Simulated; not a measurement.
# What PBE and CCSD(T) cost for CHNSe

CHNSe (SMILES N#C[SeH]) has 4 atoms, and is taken here as neutral and with spin multiplicity 1. A run at the CCSD(T)/def2-TZVPP level (124 basis functions) needed 16 s, on 2 threads of an Intel Xeon Platinum 8175M (Skylake). Every run below took under a minute.

Neighbour distances: C–Se 1.83 Å, C–N 1.15 Å, Se–H 1.47 Å. Single points, computed with an electronic-structure code. Settings: def2-TZVPP (124 functions). Each run used 2 threads of an Intel Xeon Platinum 8175M (Skylake).

| Method | Energy (hartree) | Correlation energy (hartree) | HOMO–LUMO gap (eV) | Wall time | Notes |
| --- | --- | --- | --- | --- | --- |
| PBE-D4 | −2494.54898 | – | – | 1.4 s |  |
| r²SCAN-D4 | −2494.95016 | – | – | 2.2 s |  |
| B3LYP-D4 | −2495.05619 | – | – | 1.8 s |  |
| PBE0-D4 | −2494.62060 | – | 6.76 | 2.2 s |  |
| ωB97M-V | −2494.85403 | – | – | 6.0 s |  |
| CCSD(T) | −2493.39760 | −0.64483 | – | 16 s | 11 frozen orbitals |

With matching settings and hardware, r²SCAN-D4 took about 1.6 times as long as PBE-D4, ωB97M-V about 4.4 times and CCSD(T) about 12 times.

The CCSD(T) run was launched with `dft run in.yaml --threads 2 --pin off --events-out ev --progress --plain --max-ram 4352MiB`.

Times are wall-clock times, each measured once on a host shared with other jobs, which makes it rough. The program was a development build of December 2026, and later builds may differ in speed. Unless noted, its times include a search for a lower state from other starts. Results belong to these settings; their convergence is not shown here.
